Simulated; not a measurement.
The cost of calculations on CH5O2Si

CH5O2Si (SMILES CO[SiH2][O-]) has 9 atoms, and is taken here with a charge of −1 and with spin multiplicity 1. A run at the CCSD(T)/def2-SVPD level (130 basis functions) took 38 s, on 2 threads of an AMD EPYC (Zen 3). Every run below took under a minute.

Neighbour distances: Si–O 1.58 to 1.74 Å, C–O 1.40 Å, Si–H 1.52 to 1.53 Å, C–H 1.11 Å. Single points, run with an electronic-structure code. Each one ran with 2 threads of an AMD EPYC (Zen 3).

Method   Basis                        Energy (hartree)  Correlation energy (hartree)  HOMO–LUMO gap (eV)  Wall time  Notes
PBE0     def2-TZVPD (205 functions)   −480.91440        –                             5.28                15 s       also forces
MP2      def2-TZVPPD (250 functions)  −480.41443        −0.80482                      –                   19 s       8 frozen orbitals
CCSD(T)  def2-SVPD (130 functions)    −480.00180        −0.72170                      –                   38 s       8 frozen orbitals

No ratio to PBE0/def2-TZVPD is drawn for MP2/def2-TZVPPD or CCSD(T)/def2-SVPD, since the runs differ in settings.

Another geometry was used too. Neighbour distances: Si–O 1.53 to 1.70 Å, C–O 1.36 Å, Si–H 1.51 Å, C–H 1.10 Å. Single point, computed with an electronic-structure code. Settings: def2-SVPD (130 functions); no search from other starts. r²SCAN-D4 took 4.8 s on 2 threads of an AMD EPYC (Zen 3). Result: energy −480.79643 hartree.

The CCSD(T)/def2-SVPD run was launched with:
    dft run input.yaml --threads 2 --pin off --max-ram 4350MiB --events-out events.jsonl --progress --plain --runs-dir runs

Each time is the wall time of a single run on a host shared with other jobs, which makes it rough. The program was a development build of December 2026, and later builds may differ in speed. Unless noted, its times include a search for a lower state from other starts. Results belong to these settings; their convergence is not shown here.
